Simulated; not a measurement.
Timings for C4H8GaN: r²SCAN, CCSD(T) and more

C4H8GaN (SMILES C[CH2][GaH][CH2]C#N) has 14 atoms, and is taken here as neutral and with spin multiplicity 1. A run at the CCSD(T)/def2-SVP level (142 basis functions) finished in 16 s, on 2 threads of an Intel Xeon 6975P-C (Granite Rapids). Every run below took under a minute.

Neighbour distances include: Ga–C 1.98 to 2.03 Å, C–N 1.16 Å, C–C 1.45 to 1.53 Å, Ga–H 1.58 Å. Single points, computed with an electronic-structure code. Each run used 2 threads of an Intel Xeon 6975P-C (Granite Rapids).

Method   Basis                       Energy (hartree)  Correlation energy (hartree)  Wall time  Notes
MP2      def2-TZVPP (315 functions)  −2134.98497       −1.09413                      8.7 s      14 frozen orbitals
CCSD(T)  def2-SVP (142 functions)    −2134.40492       −0.99914                      16 s       14 frozen orbitals

No cost ratio is given, since the runs differ in settings.

Another geometry was used too. Neighbour distances include: Ga–C 2.05 to 2.09 Å, C–N 1.15 Å, C–C 1.43 to 1.53 Å, Ga–H 1.61 Å. Single point, computed with an electronic-structure code. Settings: def2-SVP (142 functions); no search from other starts. r²SCAN-D4 took 1.7 s on 2 threads of an Intel Xeon 6975P-C (Granite Rapids). Result: energy −2136.27437 hartree, HOMO–LUMO gap 4.63 eV.

The CCSD(T)/def2-SVP run was launched with:
    dft run input.yaml --threads 2 --pin off --max-ram 5220MiB --events-out events.jsonl --progress --plain --runs-dir runs

Times are wall-clock times, each measured once on a host shared with other jobs, which makes it rough. The program was a development build of December 2026, and later builds may differ in speed. Unless noted, its times include a search for a lower state from other starts. Results belong to these settings; their convergence is not shown here.
